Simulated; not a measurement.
# The cost of calculations on Y5HfF2

The system is a crystal of composition Y5HfF2. A run at the r²SCAN level (8 atoms, 12×12×2 k mesh) needed 1.8 min, on 1 thread of an Intel Xeon at 2.5 GHz (Skylake/Cascade Lake).

Cell: 8 atoms, space group P-3m1, edges of 3.491, 3.491 and 17.729 Å, angles of 90°, 90° and 120°, 23.38 Å³ per atom. Single points with forces and stress, run with an electronic-structure code. Settings: no spin polarisation. Each run used 1 thread of an Intel Xeon at 2.5 GHz (Skylake/Cascade Lake).
- PBE (plane waves to 420 eV with PAW; 6×6×2 mesh): 17 s; no gap, pressure 0.1 GPa, largest force 0.036 eV/Å
- r²SCAN (plane waves to 500 eV with PAW; 12×12×2 mesh): 1.8 min; no gap, pressure −0.6 GPa, largest force 0.169 eV/Å

No ratio is drawn from the two times, since the runs differ in settings.

The r²SCAN run was launched with `dft run input.yaml --threads 1 --pin off --max-ram 2560MiB --backend cpu --events-out ev --progress --plain --runs-dir out`.

Each time is the wall time of a single run on a shared host, where other jobs can slow it. The program was a development build of December 2026, and later builds may differ in speed. The results hold for the settings shown, and need not be converged.
